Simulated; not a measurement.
How long does CCSD(T) take for AlSi6?

AlSi6 has 7 atoms, and is taken here as neutral and with spin multiplicity 2. A run at the CCSD(T)/def2-SVP level (126 basis functions) needed 63 s, on 4 threads of an Intel Xeon at 2.5 GHz, building on an earlier run.

Neighbour distances: Si–Si 2.38 to 2.62 Å, Al–Si 2.45 to 2.71 Å. Single points, computed with an electronic-structure code. Settings: unrestricted; no search from other starts. Each run used 4 threads of an Intel Xeon at 2.5 GHz.

Method      Basis                      Energy (hartree)  Correlation energy (hartree)  Dipole (D)  Wall time  Notes
PBE-D4      def2-TZVP (259 functions)  −1978.44469       –                             1.43        20 s       started from an earlier run; also forces
revPBE-D4   def2-TZVP (259 functions)  −1979.06536       –                             –           20 s       started from an earlier run
r²SCAN-D4   def2-TZVP (259 functions)  −1979.22855       –                             –           42 s       started from an earlier run
HF          STO-3G (63 functions)      −1952.37040       –                             –           7.0 s
PBE0-D4     def2-TZVP (259 functions)  −1978.59006       –                             –           56 s       started from an earlier run
r²SCANh-D4  def2-TZVP (259 functions)  −1979.21056       –                             –           83 s       started from an earlier run
ωB97X-V     def2-TZVP (259 functions)  −1979.01530       –                             –           2.3 min    started from an earlier run
MP2         def2-TZVP (259 functions)  −1976.17881       −0.77220                      –           56 s       35 frozen orbitals; started from an earlier run
CCSD(T)     def2-SVP (126 functions)   −1975.43286       −0.71397                      –           63 s       35 frozen orbitals; started from an earlier run

No ratio to PBE-D4/def2-TZVP is drawn for the higher levels, since the runs differ in settings. ⟨S²⟩ of the unrestricted determinant reaches 1.24, against 0.75 for a pure spin state. The T1 diagnostic reaches 0.046, so coupled cluster is less dependable here than usual.

The CCSD(T)/def2-SVP run was launched with:
    dft run in.yaml --threads 4 --pin off --events-out ev --progress --plain --max-ram 4787MiB

Times are wall-clock times, each measured once on a shared host, where other jobs can slow it. The program was a development build of December 2026, and later builds may differ in speed. Results belong to these settings; their convergence is not shown here.
